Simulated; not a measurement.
# BSiH2I: results and run times by method

BSiH2I has 5 atoms, and is taken here as neutral and with spin multiplicity 1. A run at the CCSD(T)/def2-TZVPP level (151 basis functions) finished in 18 s, on 2 threads of an Intel Xeon Platinum 8488C (Sapphire Rapids). Every run below took under a minute.

Neighbour distances: Si–I 2.51 Å, B–I 2.55 Å, B–Si 2.12 Å, Si–H 1.49 Å. Single points, run with an electronic-structure code. Settings: def2-TZVPP (151 functions); core potential. Hardware for each run: 2 threads of an Intel Xeon Platinum 8488C (Sapphire Rapids).

| Method | Energy (hartree) | Correlation energy (hartree) | HOMO–LUMO gap (eV) | Wall time | Notes |
| --- | --- | --- | --- | --- | --- |
| PBE-D4 | −612.95278 | – | – | 1.1 s |  |
| r²SCAN-D4 | −613.22059 | – | – | 1.9 s |  |
| B3LYP-D4 | −613.27757 | – | – | 1.4 s |  |
| PBE0-D4 | −613.00783 | – | 3.41 | 1.4 s |  |
| ωB97M-V | −613.09549 | – | – | 4.2 s |  |
| CCSD(T) | −612.06550 | −0.72561 | – | 18 s | 10 frozen orbitals |

With matching settings and hardware, r²SCAN-D4 took about 1.7 times as long as PBE-D4, ωB97M-V about 3.8 times and CCSD(T) about 16 times.

The CCSD(T) run was launched with `dft run in.yaml --threads 2 --pin off --events-out ev --progress --plain --max-ram 4352MiB`.

Each time is the wall time of a single run on a shared host, where other jobs can slow it. The times of the program are those of a development build of December 2026. Unless noted, its times include a search for a lower state from other starts. Results belong to these settings; their convergence is not shown here.
